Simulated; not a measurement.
# What PBE and HSE06 cost for Al34CN36

The system is a supercell of composition Al34CN36. A run at the HSE06 level (71 atoms, 1×1×1 shifted k mesh) took 4.6 min, on 8 threads of an Intel Xeon Platinum 8259CL (Cascade Lake), building on an earlier run. Every run below took under five minutes.

Cell: 71 atoms, edges of 9.389, 9.389 and 10.035 Å, angles of 90°, 90° and 120°, 10.79 Å³ per atom. Single points with forces, computed with an electronic-structure code. Settings: a 1×1×1 shifted k mesh; spin-polarised; total moment held. Each run used 8 threads of an Intel Xeon Platinum 8259CL (Cascade Lake).

| Method | Basis | Gap (eV) | Largest force (eV/Å) | Net moment (μB) | Wall time | Notes |
| --- | --- | --- | --- | --- | --- | --- |
| PBE | PAW (an earlier set), 420 eV | 0.20 | 0.016 | 2.00 | 8.4 s | started from an earlier run |
| r²SCAN | PAW (an earlier set), 500 eV | 0.39 | 0.517 | 2.00 | 42 s |  |
| HSE06 | PAW (an earlier set), 420 eV | 1.14 | 0.815 | 2.00 | 4.6 min | started from an earlier run; also populations, field gradients and analysis of states |

No ratio to PBE is drawn for r²SCAN or HSE06, since the runs differ in settings. From PBE to HSE06 the gap goes from 0.20 to 1.14 eV.

The HSE06 run was launched with `dft run input.yaml --threads 8 --pin off --max-ram 19783MiB --backend cpu --events-out ev --progress --plain --runs-dir out`.

Each time is the wall time of a single run on a host shared with other jobs, which makes it rough. The program was a development build of December 2026, and later builds may differ in speed. With spin, its times can include a search for a lower state. Gaps lie between the cell's highest filled and lowest empty level on the k mesh. The 1×1×1 mesh is coarse, and a denser one would cost more. The results hold for the settings shown, and need not be converged.
